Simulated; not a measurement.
# Timings for CH4ClFO2SW: BLYP, B97 and more

CH4ClFO2SW (SMILES C[O][W]([OH])([F])(=[S])[Cl]) has 11 atoms, and is taken here as neutral and with spin multiplicity 3, which need not be its ground state. A run at the B97/x2c-TZVPPall level (361 basis functions) took 22 s, on one NVIDIA H100 GPU and 2 threads of an AMD EPYC 7R13 (Zen 3). Every run below took under five minutes.

Neighbour distances include: W–Cl 2.30 Å, W–S 2.11 Å, W–F 1.88 Å, W–O 1.84 to 1.90 Å. Single points, run with an electronic-structure code. Settings: unrestricted.
- BLYP (ANO-RCC-VTZP, 348 functions): 3.8 min on one NVIDIA H100 GPU and 2 threads of an AMD EPYC 7R13 (Zen 3); energy −17298.65320 hartree
- RPBE (def2-SVPD, 210 functions; core potential; also forces): 79 s on 2 threads of an AMD EPYC 7R13 (Zen 3); energy −1215.91302 hartree, dipole 3.16 D

No cost ratio is given, since the runs differ in hardware and settings.

Another geometry was used too. Neighbour distances include: W–Cl 2.45 Å, W–S 1.95 Å, W–F 1.86 Å, W–O 1.83 to 1.93 Å. The geometry need not be a minimum. Single point, run with an electronic-structure code. Settings: x2c-TZVPPall (361 functions); unrestricted. B97 took 22 s on one NVIDIA H100 GPU and 2 threads of an AMD EPYC 7R13 (Zen 3). Result: energy −17297.44249 hartree.

The B97/x2c-TZVPPall run was launched with `dft run in.yaml --threads 2 --pin off --events-out ev --progress --plain --max-ram 32768MiB --backend cuda --devices 0, --max-vram 18GiB`.

Times are wall-clock times, each measured once on a shared host, where other jobs can slow it. Other jobs may have used the GPU too. The program was a development build of December 2026, and later builds may differ in speed. Unless noted, its times include a search for a lower state from other starts. Results belong to these settings; their convergence is not shown here.
